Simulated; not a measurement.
C2H7P at 3 levels of theory: results, times and hardware

C2H7P (SMILES [CH2]C[PH3+]) has 10 atoms, and is taken here with a charge of +1 and with spin multiplicity 2. A run at the CCSD(T)/def2-SVP level (81 basis functions) needed 6.6 s, on 2 threads of an Arm Neoverse V1. Every run below took under ten seconds.

Neighbour distances: C–P 1.84 Å, C–C 1.48 Å, P–H 1.41 Å, C–H 1.09 to 1.10 Å. Single points, computed with an electronic-structure code. Settings: unrestricted. Hardware for each run: 2 threads of an Arm Neoverse V1.

Method   Basis                       Energy (hartree)  Correlation energy (hartree)  Wall time  Notes
MP2      def2-TZVPP (202 functions)  −420.76793        −0.46790                      3.6 s      7 frozen orbitals
CCSD(T)  def2-SVP (81 functions)     −420.53341        −0.44430                      6.6 s      7 frozen orbitals

No ratio is drawn from the two times, since the runs differ in settings.

Another geometry was used too. Neighbour distances: C–P 1.86 Å, C–C 1.47 Å, P–H 1.37 to 1.38 Å, C–H 1.07 to 1.10 Å. Single point, computed with an electronic-structure code. Settings: def2-SVP (81 functions); unrestricted; no search from other starts. r²SCAN-D4 took 2.1 s on 2 threads of an Arm Neoverse V1. Result: energy −421.19093 hartree.

The CCSD(T)/def2-SVP run was launched with:
    dft run input.yaml --threads 2 --pin off --max-ram 4350MiB --events-out events.jsonl --progress --plain --runs-dir runs

Each time is the wall time of a single run on a shared host, where other jobs can slow it. The program was a development build of December 2026, and later builds may differ in speed. Unless noted, its times include a search for a lower state from other starts. The results hold for the settings shown, and need not be converged.
